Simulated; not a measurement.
What PBE and CCSD(T) cost for CH3BMgS

CH3BMgS has 7 atoms, and is taken here as neutral and with spin multiplicity 1. A run at the CCSD(T)/def2-TZVPP level (178 basis functions) finished in 26 s, on 2 threads of an Intel Xeon 6975P-C (Granite Rapids).

Neighbour distances include: Mg–S 2.31 Å, B–S 1.80 Å, Mg–C 2.06 Å, Mg–B 2.40 Å. Single points, computed with an electronic-structure code. Settings: def2-TZVPP (178 functions). Each one ran with 2 threads of an Intel Xeon 6975P-C (Granite Rapids).

Method     Energy (hartree)  Correlation energy (hartree)  HOMO–LUMO gap (eV)  Wall time  Notes
PBE-D4     −662.70901        –                             –                   1.4 s
r²SCAN-D4  −663.00173        –                             –                   2.3 s
B3LYP-D4   −663.14647        –                             –                   2.4 s
PBE0-D4    −662.76814        –                             3.98                1.9 s
ωB97M-V    −663.02486        –                             –                   6.0 s
CCSD(T)    −662.20110        −0.71229                      –                   26 s       8 frozen orbitals

At the same numerical settings on the same kind of machine, r²SCAN-D4 took about 1.7 times as long as PBE-D4, ωB97M-V about 4.5 times and CCSD(T) about 19 times.

The CCSD(T) run was launched with:
    dft run in.yaml --threads 2 --pin off --events-out ev --progress --plain --max-ram 4352MiB

Times are wall-clock times, each measured once on a shared host, where other jobs can slow it. The program was a development build of December 2026, and later builds may differ in speed. Unless noted, its times include a search for a lower state from other starts. The results hold for the settings shown, and need not be converged.
